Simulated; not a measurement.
# How long does r²SCAN take for C5H5BrF2?

C5H5BrF2 (SMILES C#CC(Br)CC(F)F) has 13 atoms, and is taken here as neutral and with spin multiplicity 1. A run at the r²SCAN-D4/def2-SVP level (155 basis functions) needed 1.9 s, on 4 threads of an Arm Neoverse V2. Every run below took under ten seconds.

Neighbour distances: C–Br 2.00 Å, C–F 1.35 to 1.36 Å, C–C 1.20 to 1.52 Å, C–H 1.05 to 1.10 Å. Single points, run with an electronic-structure code. Hardware for each run: 4 threads of an Arm Neoverse V2.

| Method | Basis | Energy (hartree) | Wall time | Notes |
| --- | --- | --- | --- | --- |
| r²SCAN-D4 | def2-SVP (155 functions) | −2966.49190 | 1.9 s | no search from other starts |
| HF | STO-3G (58 functions) | −2930.59179 | 0.22 s |  |

No cost ratio is given, since the runs differ in settings.

The r²SCAN-D4/def2-SVP run was launched with `dft run input.yaml --threads 4 --pin off --max-ram 7830MiB --events-out events.jsonl --progress --plain --runs-dir runs`.

Times are wall-clock times, each measured once on a shared host, where other jobs can slow it. The program was a development build of December 2026, and later builds may differ in speed. Unless noted, its times include a search for a lower state from other starts. The results hold for the settings shown, and need not be converged.
